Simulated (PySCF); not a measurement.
# The cost of calculations on C6H10NS

C6H10NS (SMILES C[NH2+]Cc1cccs1) has 18 atoms, and is taken here with a charge of +1 and with spin multiplicity 1. An NMR calculation at the PBE0/pcSseg-1 level (193 basis functions) took 28 s in PySCF, on 1 thread of an Arm Neoverse V1. Every run below took under a minute.

Neighbour distances include: C–S 1.71 to 1.74 Å, C–N 1.47 to 1.50 Å, C–C 1.36 to 1.49 Å, N–H 1.03 Å. NMR calculations, run with PySCF 2.14.0 (with in-house routines). Settings: density fitting. Each run used 1 thread of an Arm Neoverse V1.

| Method | Basis | Mean C shielding (ppm) | Mean H shielding (ppm) | HOMO–LUMO gap (eV) | Wall time | Notes |
| --- | --- | --- | --- | --- | --- | --- |
| B97-2 | pcseg-1 (166 functions) | 89.2 | 26.81 | 5.88 | 19 s |  |
| PBE0 | pcSseg-1 (193 functions) | 78.9 | 26.51 | 6.16 | 28 s | also field gradients |

No cost ratio is given, since the runs differ in settings.

Times are wall-clock times, each measured once on a shared host, where other jobs can slow it. Results belong to these settings; their convergence is not shown here.
